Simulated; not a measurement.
The cost of calculations on HfZrOs2

The system is a crystal of composition HfZrOs2. A relaxation of cell and atoms at the r²SCAN level (4 atoms, 12×12×12 k mesh) took 93 s, on 1 thread of an Intel Xeon Platinum 8488C (Sapphire Rapids).

Starting cell: 4 atoms, space group Fm-3m, edges of 4.629 Å, angles of 60°, 17.54 Å³ per atom. Relaxations of cell and atoms, run with an electronic-structure code. Settings: a 12×12×12 k mesh; no spin polarisation.

Method  Basis        Relaxed volume (Å³/atom)  Gap (eV)  Wall time  Hardware
PBE     PAW, 420 eV  17.51                     none      66 s       1 thread, Arm Neoverse V1
r²SCAN  PAW, 500 eV  17.30                     none      93 s       1 thread, Intel Xeon Platinum 8488C (Sapphire Rapids)

No ratio is drawn from the two times, since the runs differ in hardware and settings.

The r²SCAN run was launched with:
    dft run input.yaml --threads 1 --pin off --max-ram 2560MiB --backend cpu --events-out ev --progress --plain --runs-dir out

Times are wall-clock times, each measured once on a host shared with other jobs, which makes it rough. The times of the program are those of a development build of December 2026. The results hold for the settings shown, and need not be converged.
